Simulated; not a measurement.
# GeSiH3O: results and run times by method

GeSiH3O (SMILES [OH][Ge+]=[SiH2]) has 6 atoms, and is taken here with a charge of +1 and with spin multiplicity 1. A run at the r²SCAN-D4/def2-SVP level (79 basis functions) needed 5.7 s, on 1 thread of an AMD EPYC (Zen 3). Every run below took under ten seconds.

Neighbour distances: Ge–Si 2.62 Å, Ge–O 1.72 Å, Si–H 1.48 Å, O–H 0.96 Å. Single points, computed with an electronic-structure code. Each run used 1 thread of an AMD EPYC (Zen 3).

| Method | Basis | Energy (hartree) | HOMO–LUMO gap (eV) | Wall time | Notes |
| --- | --- | --- | --- | --- | --- |
| r²SCAN-D4 | def2-SVP (79 functions) | −2442.72168 | 2.22 | 5.7 s | no search from other starts |
| HF | STO-3G (35 functions) | −2412.72352 | – | 0.83 s |  |

No ratio is drawn from the two times, since the runs differ in settings.

The r²SCAN-D4/def2-SVP run was launched with `dft run input.yaml --threads 1 --pin off --max-ram 2610MiB --events-out events.jsonl --progress --plain --runs-dir runs`.

Times are wall-clock times, each measured once on a host shared with other jobs, which makes it rough. The times of the program are those of a development build of December 2026. Unless noted, its times include a search for a lower state from other starts. The results hold for the settings shown, and need not be converged.
